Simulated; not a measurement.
# C3H3ClN2 at 3 levels of theory: results, times and hardware

C3H3ClN2 (SMILES Clc1ccn[nH]1) has 9 atoms, and is taken here as neutral and with spin multiplicity 1. A run at the CCSD(T)/def2-SVP level (103 basis functions) finished in 20 s, on 2 threads of an Intel Xeon at 2.5 GHz (Skylake/Cascade Lake). Every run below took under a minute.

Neighbour distances include: C–Cl 1.72 Å, N–N 1.35 Å, C–N 1.34 to 1.37 Å, C–C 1.39 to 1.42 Å. Single points, run with an electronic-structure code. Hardware for each run: 2 threads of an Intel Xeon at 2.5 GHz (Skylake/Cascade Lake).
- MP2 (def2-TZVPP, 239 functions; 10 frozen orbitals): 19 s; energy −684.87069 hartree, correlation energy −1.07041 hartree
- CCSD(T) (def2-SVP, 103 functions; 10 frozen orbitals): 20 s; energy −684.30752 hartree, correlation energy −0.92097 hartree

No cost ratio is given, since the runs differ in settings.

Another geometry was used too. Neighbour distances include: C–Cl 1.71 Å, N–N 1.33 Å, C–N 1.32 to 1.35 Å, C–C 1.38 to 1.40 Å. Single point, run with an electronic-structure code. Settings: def2-SVP (103 functions); no search from other starts. r²SCAN-D4 took 3.9 s on 2 threads of an Intel Xeon at 2.5 GHz (Skylake/Cascade Lake). Result: energy −685.33550 hartree, HOMO–LUMO gap 5.69 eV.

The CCSD(T)/def2-SVP run was launched with `dft run input.yaml --threads 2 --pin off --max-ram 5220MiB --events-out events.jsonl --progress --plain --runs-dir runs`.

Times are wall-clock times, each measured once on a host shared with other jobs, which makes it rough. The program was a development build of December 2026, and later builds may differ in speed. Unless noted, its times include a search for a lower state from other starts. The results hold for the settings shown, and need not be converged.
